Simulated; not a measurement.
# Pt3: results and run times by method

Pt3 has 3 atoms, and is taken here with a charge of −1 and with spin multiplicity 4, which need not be its ground state. A run at the CCSD(T)/def2-SVPD level (105 basis functions) took 78 s, on 4 threads of an Arm Neoverse V1, building on an earlier run.

Neighbour distances: Pt–Pt 2.52 to 2.56 Å. Single points, run with an electronic-structure code. Settings: unrestricted; no search from other starts; core potential; started from an earlier run. Each run used 4 threads of an Arm Neoverse V1.

| Method | Basis | Energy (hartree) | Correlation energy (hartree) | Wall time | Notes |
| --- | --- | --- | --- | --- | --- |
| PBE-D4 | def2-TZVPD (129 functions) | −358.24002 | – | 9.0 s |  |
| revPBE-D4 | def2-TZVPD (129 functions) | −358.36572 | – | 9.5 s |  |
| r²SCAN-D4 | def2-TZVPD (129 functions) | −358.24252 | – | 25 s |  |
| BHLYP-D4 | def2-TZVPD (129 functions) | −357.60568 | – | 11 s |  |
| CAM-B3LYP-D4 | def2-TZVPD (129 functions) | −357.89280 | – | 15 s |  |
| r²SCAN0-D4 | def2-TZVPD (129 functions) | −358.02316 | – | 29 s |  |
| MP2 | def2-TZVPD (129 functions) | −356.57666 | −1.32783 | 5.5 s | no frozen orbitals |
| RPA@PBE | def2-TZVPD (129 functions) | −356.90648 | −1.79136 | 9.0 s | no frozen orbitals |
| CCSD(T) | def2-SVPD (105 functions) | −356.31252 | −1.08517 | 78 s | no frozen orbitals |

No ratio to PBE-D4/def2-TZVPD is drawn for the higher levels, because of different settings or a start from an earlier run. The highest filled level lies above zero in at least one run, where the extra charge is then held only by the finite basis. ⟨S²⟩ of the unrestricted determinant reaches 4.13, against 3.75 for a pure spin state. The T1 diagnostic reaches 0.077, so coupled cluster is less dependable here than usual.

The CCSD(T)/def2-SVPD run was launched with `dft run in.yaml --threads 4 --pin off --events-out ev --progress --plain --max-ram 3916MiB`.

Each time is the wall time of a single run on a host shared with other jobs, which makes it rough. The times of the program are those of a development build of December 2026. The results hold for the settings shown, and need not be converged.
